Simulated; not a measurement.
# LiAlNH2 at 6 levels of theory: results, times and hardware

LiAlNH2 has 5 atoms, and is taken here as neutral and with spin multiplicity 2. A run at the CCSD(T)/def2-TZVPP level (120 basis functions) finished in 17 s, on 2 threads of an Intel Xeon Platinum 8559C (Emerald Rapids). Every run below took under a minute.

Neighbour distances: Al–N 1.97 Å, Li–Al 2.71 Å, Li–N 1.91 Å, N–H 1.02 Å. Single points, computed with an electronic-structure code. Settings: def2-TZVPP (120 functions); unrestricted. Each one ran with 2 threads of an Intel Xeon Platinum 8559C (Emerald Rapids).

| Method | Energy (hartree) | Correlation energy (hartree) | Wall time | Notes |
| --- | --- | --- | --- | --- |
| PBE-D4 | −305.71371 | – | 2.6 s |  |
| r²SCAN-D4 | −305.87040 | – | 5.5 s |  |
| B3LYP-D4 | −305.97375 | – | 3.8 s |  |
| PBE0-D4 | −305.74014 | – | 3.3 s |  |
| ωB97M-V | −305.88426 | – | 15 s |  |
| CCSD(T) | −305.37302 | −0.35302 | 17 s | 6 frozen orbitals |

No ratio to PBE-D4 is drawn for the higher levels, because of different settings or searches for a lower state.

The CCSD(T) run was launched with `dft run in.yaml --threads 2 --pin off --events-out ev --progress --plain --max-ram 4352MiB`.

Each time is the wall time of a single run on a shared host, where other jobs can slow it. The program was a development build of December 2026, and later builds may differ in speed. Unless noted, its times include a search for a lower state from other starts. Results belong to these settings; their convergence is not shown here.
